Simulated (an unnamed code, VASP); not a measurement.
# How long does HSE06 take for Al31AsO48?

The system is a supercell of composition Al31AsO48 with a charge of −1 per cell. A run at the HSE06 level (80 atoms, 1×1×1 k mesh) needed 89 s in the unnamed code, on 8 threads of an Intel Xeon Platinum 8559C (Emerald Rapids), building on an earlier run.

Cell: 80 atoms, edges of 10.361 Å, angles of 55.3°, 8.76 Å³ per atom. Single points with forces, computed with the unnamed code. Settings: spin-polarised; total moment held. Each run used 8 threads of an Intel Xeon Platinum 8559C (Emerald Rapids).

| Method | Basis | k mesh | Gap (eV) | Largest force (eV/Å) | Net moment (μB) | Wall time | Notes |
| --- | --- | --- | --- | --- | --- | --- | --- |
| PBE | PAW (an earlier set), 420 eV | 2×2×2 shifted | 1.09 | 0.065 | 1.00 | 45 s | started from an earlier run; also populations, field gradients and analysis of states |
| r²SCAN | PAW (an earlier set), 500 eV | 1×1×1 | 1.75 | 0.137 | 1.00 | 16 s |  |
| HSE06 | PAW (an earlier set), 420 eV | 1×1×1 | 2.53 | 0.233 | 1.00 | 89 s | started from an earlier run; also populations, field gradients and analysis of states |

No ratio to PBE is drawn for r²SCAN or HSE06, since the runs differ in settings.

The cell is the same as above. Single points with forces, stress and populations, computed with VASP 6.6.1. Settings: a 1×1×1 k mesh; spin-polarised; total moment held. Each run used one NVIDIA H100 GPU and 1 MPI rank on an AMD EPYC 7R13 (Zen 3).

| Method | Basis | Largest force (eV/Å) | Net moment (μB) |
| --- | --- | --- | --- |
| PBE | PAW (Al, As, O), 520 eV | 0.031 | 1.00 |
| r²SCAN | PAW (Al, As, O), 580 eV | 0.128 | 1.00 |

The HSE06 run was launched with `dft run input.yaml --threads 8 --pin off --max-ram 19783MiB --backend cpu --events-out ev --progress --plain --runs-dir out`.

Times are wall-clock times, each measured once on a shared host, where other jobs can slow it. The times of the unnamed code are those of a development build of December 2026. With spin, its times can include a search for a lower state. Gaps lie between the cell's highest filled and lowest empty level on the k mesh. The 1×1×1 mesh is coarse, and a denser one would cost more. Results belong to these settings; their convergence is not shown here.
